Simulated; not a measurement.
# The cost of calculations on C3H9ClSi

C3H9ClSi (SMILES CC(C)[SiH2]Cl) has 14 atoms, and is taken here as neutral and with spin multiplicity 3, which need not be its ground state. A run at the r²SCAN/ANO-RCC-VTZP level (284 basis functions) finished in 2.2 min, on 4 threads of an AMD EPYC 7B13 (Zen 3). Every run below took under five minutes.

Neighbour distances include: Si–Cl 2.06 Å, Si–C 1.87 Å, C–C 1.53 Å, Si–H 1.48 Å. Single point, run with an electronic-structure code. Settings: ANO-RCC-VTZP (284 functions); unrestricted. r²SCAN took 2.2 min on 4 threads of an AMD EPYC 7B13 (Zen 3). Result: energy −871.26690 hartree.

Another geometry was used too. Neighbour distances include: Si–Cl 2.04 Å, Si–C 1.87 Å, C–C 1.47 to 1.56 Å, Si–H 1.50 to 1.51 Å. The geometry need not be a minimum. Single point with forces, computed with an electronic-structure code. Settings: cc-pVTZ-DK (284 functions); unrestricted. B97M-V took 40 s on 4 threads of an AMD EPYC 7B13 (Zen 3). Result: energy −871.15460 hartree, dipole 2.62 D.

The r²SCAN/ANO-RCC-VTZP run was launched with `dft run in.yaml --threads 4 --pin off --events-out ev --progress --plain --max-ram 10444MiB`.

Each time is the wall time of a single run on a host shared with other jobs, which makes it rough. The program was a development build of December 2026, and later builds may differ in speed. Unless noted, its times include a search for a lower state from other starts. Results belong to these settings; their convergence is not shown here.
